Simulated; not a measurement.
# MgGeSiH4: results and run times by method

MgGeSiH4 has 7 atoms, and is taken here as neutral and with spin multiplicity 1. A run at the CCSD(T)/def2-TZVP level (141 basis functions) needed 46 s, on 1 thread of an Arm Neoverse V2. Every run below took under a minute.

Neighbour distances: Ge–Si 2.47 Å, Mg–Ge 2.55 Å, Ge–H 1.61 Å, Si–H 1.50 Å. Single points, run with an electronic-structure code. Each one ran with 1 thread of an Arm Neoverse V2.

| Method | Basis | Energy (hartree) | Correlation energy (hartree) | HOMO–LUMO gap (eV) | Dipole (D) | Wall time | Notes |
| --- | --- | --- | --- | --- | --- | --- | --- |
| PBE0 | def2-TZVPD (168 functions) | −2568.46438 | – | 3.26 | 4.39 | 8.7 s | also forces |
| CCSD(T) | def2-TZVP (141 functions) | −2566.83022 | −0.62968 | – | – | 46 s | 15 frozen orbitals |

No ratio is drawn from the two times, since the runs differ in settings.

Another geometry was used too. Neighbour distances: Ge–Si 2.39 Å, Mg–Ge 2.40 Å, Ge–H 1.65 Å, Si–H 1.47 to 1.50 Å. Single point, run with an electronic-structure code. Settings: def2-SVP (88 functions); no search from other starts. r²SCAN-D4 took 2.3 s on 1 thread of an Arm Neoverse V2. Result: energy −2568.45458 hartree.

The CCSD(T)/def2-TZVP run was launched with `dft run input.yaml --threads 1 --pin off --max-ram 2610MiB --events-out events.jsonl --progress --plain --runs-dir runs`.

Each time is the wall time of a single run on a shared host, where other jobs can slow it. The times of the program are those of a development build of December 2026. Unless noted, its times include a search for a lower state from other starts. Results belong to these settings; their convergence is not shown here.
